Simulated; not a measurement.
How long does CCSD(T) take for Sn3H4?

Sn3H4 has 7 atoms, and is taken here as neutral and with spin multiplicity 1. A run at the CCSD(T)/def2-TZVP level (174 basis functions) needed 82 s, on 4 threads of an Arm Neoverse V2, building on an earlier run. Every run below took under five minutes.

Neighbour distances: Sn–Sn 3.00 to 3.14 Å, Sn–H 1.90 Å. Single points, computed with an electronic-structure code. Settings: def2-TZVP (174 functions); no search from other starts; core potential; started from an earlier run. Each run used 4 threads of an Arm Neoverse V2.

Method     Energy (hartree)  Correlation energy (hartree)  HOMO–LUMO gap (eV)  Wall time  Notes
LDA        −644.29225        –                             1.90                0.95 s
PBE-D4     −645.32233        –                             1.97                1.5 s
B97M-V     −645.32022        –                             2.20                7.0 s
r²SCAN-D4  −645.55978        –                             2.24                3.5 s
HSE06-D4   −645.33458        –                             2.64                2.8 s
LC-ωPBE    −645.38380        –                             7.23                2.1 s
ωB97M-V    −645.14982        –                             6.71                8.0 s
RPA@PBE    −643.67817        −1.37976                      –                   4.9 s      12 frozen orbitals
CCSD(T)    −643.35702        −1.00254                      –                   82 s       12 frozen orbitals

No ratio to PBE-D4 is drawn for the higher levels, because of a start from an earlier run.

The CCSD(T) run was launched with:
    dft run in.yaml --threads 4 --pin off --events-out ev --progress --plain --max-ram 3916MiB

Each time is the wall time of a single run on a shared host, where other jobs can slow it. The program was a development build of December 2026, and later builds may differ in speed. Results belong to these settings; their convergence is not shown here.
